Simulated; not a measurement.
# The cost of calculations on RbNiCl3

The system is a crystal of composition RbNiCl3. A run at the r²SCAN level (5 atoms, 6×6×6 k mesh) finished in 43 s, on 1 thread of an Arm Neoverse V1. Every run below took under five minutes.

Cell: 5 atoms, space group Pm-3m, edges of 4.839 Å, angles of 90°, 22.66 Å³ per atom. Single points with forces, stress and populations, run with an electronic-structure code. Settings: a 6×6×6 k mesh; spin-polarised. Each one ran with 1 thread of an Arm Neoverse V1.

| Method | Basis | Gap (eV) | Pressure (GPa) | Net moment (μB) | Wall time | Notes |
| --- | --- | --- | --- | --- | --- | --- |
| PBE | PAW, 420 eV | none | 0.0 | 0.75 | 2.2 min | also bands on a path, DOS, Bader charges and fields on a grid |
| r²SCAN | PAW, 500 eV | 0.84 | 1.1 | 2.00 | 43 s |  |

No cost ratio is given, since the runs differ in settings.

The r²SCAN run was launched with `dft run input.yaml --threads 1 --pin off --max-ram 2560MiB --backend cpu --events-out ev --progress --plain --runs-dir out`.

Times are wall-clock times, each measured once on a shared host, where other jobs can slow it. The times of the program are those of a development build of December 2026. With spin, its times can include a search for a lower state. Gaps are read on the k mesh, which can miss the band edges. Some runs may not have reached the lowest state. Results belong to these settings; their convergence is not shown here.
